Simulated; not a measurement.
# Timings for Cd7S: PBE and r²SCAN

The system is a crystal of composition Cd7S. A run at the r²SCAN level (8 atoms, 12×12×2 k mesh) took 2.1 min, on 1 thread of an AMD EPYC (Zen 3). Every run below took under five minutes.

Cell: 8 atoms, space group P-3m1, edges of 3.613, 3.613 and 16.952 Å, angles of 90°, 90° and 120°, 23.96 Å³ per atom. Single points with forces and stress, computed with an electronic-structure code. Settings: no spin polarisation. Each run used 1 thread of an AMD EPYC (Zen 3).
- PBE (plane waves to 420 eV with PAW; 6×6×2 mesh): 23 s; no gap, pressure −0.1 GPa, largest force 0.052 eV/Å
- r²SCAN (plane waves to 500 eV with PAW; 12×12×2 mesh): 2.1 min; no gap, pressure −1.8 GPa, largest force 0.005 eV/Å

No ratio is drawn from the two times, since the runs differ in settings.

The r²SCAN run was launched with `dft run input.yaml --threads 1 --pin off --max-ram 2560MiB --backend cpu --events-out ev --progress --plain --runs-dir out`.

Each time is the wall time of a single run on a host shared with other jobs, which makes it rough. The times of the program are those of a development build of December 2026. Results belong to these settings; their convergence is not shown here.
